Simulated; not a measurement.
# How long does CCSD(T) take for C2H6BF2N?

C2H6BF2N (SMILES CN(C)B(F)F) has 12 atoms, and is taken here as neutral and with spin multiplicity 1. A run at the CCSD(T)/def2-TZVPP level (270 basis functions) finished in 5.6 min, on 4 threads of an Arm Neoverse V1.

Neighbour distances: B–F 1.33 Å, C–N 1.44 Å, B–N 1.39 Å, C–H 1.09 to 1.10 Å. Single points, run with an electronic-structure code. Each one ran with 4 threads of an Arm Neoverse V1.

| Method | Basis | Energy (hartree) | Correlation energy (hartree) | HOMO–LUMO gap (eV) | Dipole (D) | Wall time | Notes |
| --- | --- | --- | --- | --- | --- | --- | --- |
| LDA | def2-TZVPP (270 functions) | −356.68514 | – | 6.03 | – | 1.5 s |  |
| revPBE-D4 | def2-TZVPP (270 functions) | −359.32579 | – | 6.08 | – | 2.3 s |  |
| B97M-V | def2-TZVPP (270 functions) | −359.35776 | – | 6.59 | – | 11 s |  |
| r²SCAN-D4 | def2-TZVPP (270 functions) | −359.24933 | – | 7.00 | 2.62 | 5.5 s | also forces |
| CAM-B3LYP-D4 | def2-TZVPP (270 functions) | −359.30796 | – | 10.29 | – | 3.8 s |  |
| HSE06-D4 | def2-TZVPP (270 functions) | −359.02767 | – | 7.43 | – | 3.6 s |  |
| PBE0-D4 | def2-TZVPP (270 functions) | −359.04555 | – | 8.19 | – | 3.4 s |  |
| B2PLYP | def2-TZVPP (270 functions) | −359.18060 | – | – | – | 6.5 s | 6 frozen orbitals |
| MP2 | def2-QZVPP (522 functions) | −358.81770 | −1.23942 | – | – | 32 s | 6 frozen orbitals |
| RPA@PBE | def2-TZVPP (270 functions) | −359.30449 | −1.80747 | – | – | 7.0 s | 6 frozen orbitals |
| CCSD(T) | def2-TZVPP (270 functions) | −358.78250 | −1.22062 | – | – | 5.6 min | 6 frozen orbitals |

At the same numerical settings on the same kind of machine, B2PLYP/def2-TZVPP took about 4.3 times as long as LDA/def2-TZVPP, RPA@PBE/def2-TZVPP about 4.6 times and CCSD(T)/def2-TZVPP about 220 times. No ratio to LDA/def2-TZVPP is drawn for r²SCAN-D4/def2-TZVPP or MP2/def2-QZVPP, since the runs differ in settings.

The CCSD(T)/def2-TZVPP run was launched with `dft run in.yaml --threads 4 --pin off --events-out ev --progress --plain --max-ram 10444MiB`.

Times are wall-clock times, each measured once on a shared host, where other jobs can slow it. The program was a development build of December 2026, and later builds may differ in speed. Unless noted, its times include a search for a lower state from other starts. The results hold for the settings shown, and need not be converged.
